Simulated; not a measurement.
# C3HBeZn: results and run times by method

C3HBeZn has 6 atoms, and is taken here as neutral and with spin multiplicity 2. A run at the r²SCAN-D4/def2-SVP level (87 basis functions) needed 3.3 s, on 2 threads of an Intel Xeon Platinum 8375C (Ice Lake). Every run below took under a minute.

Neighbour distances: Zn–C 2.04 to 2.05 Å, C–C 1.31 to 1.38 Å, Be–C 1.72 to 1.76 Å, Be–H 1.27 Å. Single points, computed with an electronic-structure code. Settings: unrestricted. Hardware for each run: 2 threads of an Intel Xeon Platinum 8375C (Ice Lake).

| Method | Basis | Energy (hartree) | Wall time | Notes |
| --- | --- | --- | --- | --- |
| r²SCAN-D4 | def2-SVP (87 functions) | −1908.35040 | 3.3 s | no search from other starts |
| HF | STO-3G (39 functions) | −1884.46534 | 16 s |  |

No cost ratio is given, since the runs differ in settings. ⟨S²⟩ of the unrestricted determinant reaches 2.43, against 0.75 for a pure spin state.

The r²SCAN-D4/def2-SVP run was launched with `dft run input.yaml --threads 2 --pin off --max-ram 4350MiB --events-out events.jsonl --progress --plain --runs-dir runs`.

Times are wall-clock times, each measured once on a shared host, where other jobs can slow it. The program was a development build of December 2026, and later builds may differ in speed. Unless noted, its times include a search for a lower state from other starts. The results hold for the settings shown, and need not be converged.
